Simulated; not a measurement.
# The cost of calculations on AgSe2

AgSe2 has 3 atoms, and is taken here with a charge of −1 and with spin multiplicity 3, which need not be its ground state. A run at the PBE0-D4/def2-TZVPD level (154 basis functions) needed 8.0 s, on 4 threads of an Arm Neoverse V2. Every run below took under ten seconds.

Neighbour distances: Ag–Se 2.49 Å, Se–Se 2.26 Å. Single points, computed with an electronic-structure code. Settings: def2-TZVPD (154 functions); unrestricted; no search from other starts; core potential. Hardware for each run: 4 threads of an Arm Neoverse V2.
- PBE-D4 (started from an earlier run): 3.2 s; energy −4949.49511 hartree
- r²SCAN-D4 (started from an earlier run): 8.0 s; energy −4950.22122 hartree
- PBE0-D4: 8.0 s; energy −4949.61996 hartree

No ratio to PBE-D4 is drawn for r²SCAN-D4 or PBE0-D4, because of different settings or a start from an earlier run. The highest filled level lies above zero in at least one run, where the extra charge is then held only by the finite basis.

The PBE0-D4 run was launched with `dft run in.yaml --threads 4 --pin off --events-out ev --progress --plain --max-ram 3916MiB`.

Times are wall-clock times, each measured once on a shared host, where other jobs can slow it. The program was a development build of December 2026, and later builds may differ in speed. Results belong to these settings; their convergence is not shown here.
